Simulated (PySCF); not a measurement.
# What PBE and CCSD(T) cost for SbNH3Cl3

SbNH3Cl3 has 8 atoms, and is taken here as neutral and with spin multiplicity 1. A run at the CCSD(T)/def2-TZVP level (210 basis functions) took 14 min in PySCF, on 2 threads of an Intel Xeon 6975P-C (Granite Rapids).

Neighbour distances: Sb–Cl 2.46 Å, Sb–N 2.26 Å, N–H 1.02 Å. Single points, run with PySCF 2.14.0. Settings: density fitting; core potential. Each run used 2 threads of an Intel Xeon 6975P-C (Granite Rapids).

| Method | Basis | Energy (hartree) | Correlation energy (hartree) | HOMO–LUMO gap (eV) | Dipole (D) | Wall time | Notes |
| --- | --- | --- | --- | --- | --- | --- | --- |
| PBE-D4 | def2-TZVPP (249 functions) | −1676.99894 | – | 4.14 | 2.78 | 18 s |  |
| SVWN5 | def2-TZVPP (249 functions) | −1672.36686 | – | 4.07 | 2.82 | 12 s |  |
| r²SCAN-D4 | def2-TZVPP (249 functions) | −1677.59611 | – | 4.58 | 2.91 | 27 s |  |
| B3LYP-D4 | def2-TZVPP (249 functions) | −1677.76166 | – | 5.50 | 2.71 | 12 s |  |
| PBE0-D4 | def2-TZVPP (249 functions) | −1677.11370 | – | 5.92 | 2.83 | 13 s |  |
| ωB97M-V | def2-TZVPP (249 functions) | −1677.48297 | – | 9.65 | 2.80 | 61 s |  |
| B2PLYP | def2-TZVPP (249 functions) | −1676.97140 | – | – | – | 14 s | 20 frozen orbitals |
| MP2 | def2-TZVPP (249 functions) | −1675.29061 | −1.15524 | – | – | 4.5 s | 20 frozen orbitals |
| CCSD(T) | def2-TZVP (210 functions) | −1675.35842 | −1.22569 | – | – | 14 min | 20 frozen orbitals |

On like hardware and at like settings, ωB97M-V/def2-TZVPP took about 3.3 times as long as PBE-D4/def2-TZVPP, B2PLYP/def2-TZVPP about 0.77 times and MP2/def2-TZVPP about 0.25 times. A ratio under one can come from fewer iterations or a quieter host. No ratio to PBE-D4/def2-TZVPP is drawn for CCSD(T)/def2-TZVP, since the runs differ in settings.

The CCSD(T)/def2-TZVP run was launched with `python input.py`.

Times are wall-clock times, each measured once on a host shared with other jobs, which makes it rough. Results belong to these settings; their convergence is not shown here.
